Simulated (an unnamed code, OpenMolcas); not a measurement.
How long does CCSD(T) take for C2H2Se?

C2H2Se (SMILES C=C=[Se]) has 5 atoms, and is taken here as neutral and with spin multiplicity 1. A run at the CCSD(T)/def2-TZVPP level (138 basis functions) needed 21 s in the unnamed code, on 2 threads of an Arm Neoverse V1.

Neighbour distances: C–Se 1.69 Å, C–C 1.30 Å, C–H 1.08 Å. Single points, computed with the unnamed code.

Method     Basis                       Energy (hartree)  Correlation energy (hartree)  HOMO–LUMO gap (eV)  Wall time  Hardware                    Notes
BLYP-D4    def2-TZVPP (138 functions)  −2478.95971       –                             2.17                1.4 s      2 threads, Arm Neoverse V1
revPBE-D4  def2-TZVPP (138 functions)  −2478.73448       –                             2.21                1.3 s      2 threads, Arm Neoverse V1
B97M-V     def2-TZVPP (138 functions)  −2478.50212       –                             2.66                6.0 s      2 threads, Arm Neoverse V1
r²SCAN-D4  def2-TZVPP (138 functions)  −2478.88062       –                             –                   2.3 s      2 threads, Arm Neoverse V2
BHLYP-D4   def2-TZVPP (138 functions)  −2478.87449       –                             5.98                1.8 s      2 threads, Arm Neoverse V1
HSE06-D4   def2-TZVPP (138 functions)  −2478.55587       –                             3.32                1.9 s      2 threads, Arm Neoverse V1
PBE0-D4    def2-TZVPP (138 functions)  −2478.55709       –                             4.09                1.8 s      2 threads, Arm Neoverse V1
B2PLYP     def2-TZVPP (138 functions)  −2478.49124       –                             –                   3.2 s      2 threads, Arm Neoverse V1  11 frozen orbitals
MP2        def2-QZVPP (263 functions)  −2477.65925       −0.90193                      –                   11 s       2 threads, Arm Neoverse V1  11 frozen orbitals
RPA@PBE    def2-TZVPP (138 functions)  −2477.57133       −0.90370                      –                   3.7 s      2 threads, Arm Neoverse V1  11 frozen orbitals
CCSD(T)    def2-TZVPP (138 functions)  −2477.32851       −0.62165                      –                   21 s       2 threads, Arm Neoverse V1  11 frozen orbitals

With matching settings and hardware, B2PLYP/def2-TZVPP took about 2.3 times as long as BLYP-D4/def2-TZVPP, RPA@PBE/def2-TZVPP about 2.7 times and CCSD(T)/def2-TZVPP about 16 times. No ratio to BLYP-D4/def2-TZVPP is drawn for r²SCAN-D4/def2-TZVPP or MP2/def2-QZVPP, since the runs differ in hardware or settings.

Another geometry was used too. Neighbour distances: C–Se 1.69 Å, C–C 1.29 Å, C–H 1.08 Å. Single points, computed with OpenMolcas 26.06. Each one ran with 1 thread of an Arm Neoverse V1.

Method  Basis                        Energy (hartree)  Correlation energy (hartree)  HOMO–LUMO gap (eV)  Dipole (D)  Notes
PBE     6-311G** (92 functions)      −2478.43205       –                             2.20                0.96        also forces
HF      def2-SVP (70 functions)      −2476.32029       –                             9.98                1.60        also forces
PBE0    def2-SVP (70 functions)      −2478.17411       –                             4.09                1.04        also forces
MP2     aug-cc-pVDZ (100 functions)  −2477.06511       −0.40789                      –                   –           11 frozen orbitals

The CCSD(T)/def2-TZVPP run was launched with:
    dft run in.yaml --threads 2 --pin off --events-out ev --progress --plain --max-ram 4352MiB

Each time is the wall time of a single run on a host shared with other jobs, which makes it rough. The unnamed code was a development build of December 2026, and later builds may differ in speed. Unless noted, its times include a search for a lower state from other starts. Results belong to these settings; their convergence is not shown here.
